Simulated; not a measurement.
# CH8AlBOSi at 3 levels of theory: results, times and hardware

CH8AlBOSi (SMILES B[O][AlH][CH2][SiH3]) has 13 atoms, and is taken here as neutral and with spin multiplicity 1. A run at the CCSD(T)/def2-SVP level (118 basis functions) took 9.9 s, on 2 threads of an Intel Xeon at 2.7 GHz. Every run below took under a minute.

Neighbour distances include: Al–O 1.71 Å, Si–C 1.89 Å, Al–C 1.95 Å, B–O 1.34 Å. Single points, computed with an electronic-structure code. Each one ran with 2 threads of an Intel Xeon at 2.7 GHz.
- MP2 (def2-TZVPP, 289 functions; 13 frozen orbitals): 7.8 s; energy −673.81830 hartree, correlation energy −0.71747 hartree
- CCSD(T) (def2-SVP, 118 functions; 13 frozen orbitals): 9.9 s; energy −673.40200 hartree, correlation energy −0.65392 hartree

No cost ratio is given, since the runs differ in settings.

Another geometry was used too. Neighbour distances include: Al–O 1.67 Å, Si–C 1.91 Å, Al–C 1.99 Å, B–O 1.33 Å. Single point, computed with an electronic-structure code. Settings: def2-SVP (118 functions); no search from other starts. r²SCAN-D4 took 2.5 s on 2 threads of an Intel Xeon at 2.7 GHz. Result: energy −674.58038 hartree.

The CCSD(T)/def2-SVP run was launched with `dft run input.yaml --threads 2 --pin off --max-ram 4350MiB --events-out events.jsonl --progress --plain --runs-dir runs`.

Times are wall-clock times, each measured once on a host shared with other jobs, which makes it rough. The program was a development build of December 2026, and later builds may differ in speed. Unless noted, its times include a search for a lower state from other starts. Results belong to these settings; their convergence is not shown here.
